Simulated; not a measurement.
# C7H8OSi at 3 levels of theory: results, times and hardware

C7H8OSi (SMILES Cc1ccccc1[SiH]=O) has 17 atoms, and is taken here as neutral and with spin multiplicity 1. A run at the CCSD(T)/def2-SVP level (170 basis functions) finished in 15 s, on 8 threads of an Intel Xeon 6975P-C (Granite Rapids). Every run below took under a minute.

Neighbour distances include: Si–O 1.54 Å, Si–C 1.85 Å, C–C 1.39 to 1.50 Å, Si–H 1.49 Å. Single points, run with an electronic-structure code. Settings: no search from other starts. Hardware for each run: 8 threads of an Intel Xeon 6975P-C (Granite Rapids).

| Method | Basis | Energy (hartree) | Correlation energy (hartree) | Wall time | Notes |
| --- | --- | --- | --- | --- | --- |
| MP2 | def2-TZVPP (402 functions) | −635.14817 | −1.46876 | 4.5 s | 13 frozen orbitals |
| CCSD(T) | def2-SVP (170 functions) | −634.48862 | −1.30588 | 15 s | 13 frozen orbitals |

No ratio is drawn from the two times, since the runs differ in settings.

Another geometry was used too. Neighbour distances include: Si–O 1.51 Å, Si–C 1.88 Å, C–C 1.38 to 1.50 Å, Si–H 1.46 Å. Single point, run with an electronic-structure code. Settings: def2-SVP (170 functions); no search from other starts. r²SCAN-D4 took 1.2 s on 8 threads of an Intel Xeon Platinum 8488C (Sapphire Rapids). Result: energy −635.71554 hartree, HOMO–LUMO gap 3.94 eV.

The CCSD(T)/def2-SVP run was launched with `dft run input.yaml --threads 8 --pin off --max-ram 27840MiB --events-out events.jsonl --progress --plain --runs-dir runs`.

Each time is the wall time of a single run on a host shared with other jobs, which makes it rough. The times of the program are those of a development build of December 2026. The results hold for the settings shown, and need not be converged.
